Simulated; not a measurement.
# C4H10P2: results and run times by method

C4H10P2 (SMILES CC=PP(C)C) has 16 atoms, and is taken here as neutral and with spin multiplicity 1. A run at the CCSD(T)/def2-SVP level (142 basis functions) finished in 23 s, on 4 threads of an Arm Neoverse V1. Every run below took under a minute.

Neighbour distances: P–P 2.25 Å, C–P 1.68 to 1.87 Å, C–C 1.50 Å, C–H 1.10 to 1.11 Å. Single points, run with an electronic-structure code. Hardware for each run: 4 threads of an Arm Neoverse V1.

| Method | Basis | Energy (hartree) | Correlation energy (hartree) | Wall time | Notes |
| --- | --- | --- | --- | --- | --- |
| MP2 | def2-TZVPP (348 functions) | −839.82733 | −1.00187 | 11 s | 14 frozen orbitals |
| CCSD(T) | def2-SVP (142 functions) | −839.33491 | −0.92111 | 23 s | 14 frozen orbitals |

No cost ratio is given, since the runs differ in settings.

Another geometry was used too. Neighbour distances: P–P 2.22 Å, C–P 1.68 to 1.86 Å, C–C 1.49 Å, C–H 1.08 to 1.09 Å. Single point, run with an electronic-structure code. Settings: def2-SVP (142 functions); no search from other starts. r²SCAN-D4 took 2.0 s on 4 threads of an Arm Neoverse V1. Result: energy −840.64213 hartree.

The CCSD(T)/def2-SVP run was launched with `dft run input.yaml --threads 4 --pin off --max-ram 7830MiB --events-out events.jsonl --progress --plain --runs-dir runs`.

Times are wall-clock times, each measured once on a host shared with other jobs, which makes it rough. The times of the program are those of a development build of December 2026. Unless noted, its times include a search for a lower state from other starts. Results belong to these settings; their convergence is not shown here.
